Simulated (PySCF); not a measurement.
# What PBE and PBE0 cost for C3H12GeOSi

C3H12GeOSi (SMILES C[CH](C)[GeH2][O][SiH3]) has 18 atoms, and is taken here as neutral and with spin multiplicity 1. A TDDFT calculation at the PBE0/def2-SVPD level (241 basis functions) took 46 s in PySCF, on 1 thread of an Arm Neoverse V1. Every run below took under a minute.

Neighbour distances include: Ge–O 1.75 Å, Ge–C 2.00 Å, Si–O 1.62 Å, C–C 1.52 Å. TDDFT calculations with polarisability, computed with PySCF 2.14.0 (with in-house routines). Settings: def2-SVPD (241 functions); density fitting. Each one ran with 1 thread of an Arm Neoverse V1.
- PBE (1 singlet; Tamm–Dancoff): 46 s; lowest singlet excitation 5.78 eV, HOMO–LUMO gap 5.71 eV
- PBE0 (6 singlets and 2 triplets): 46 s; lowest singlet excitation 6.56 eV, HOMO–LUMO gap 7.81 eV

No ratio is drawn from the two times, since the runs differ in settings.

Each time is the wall time of a single run on a shared host, where other jobs can slow it. Results belong to these settings; their convergence is not shown here.
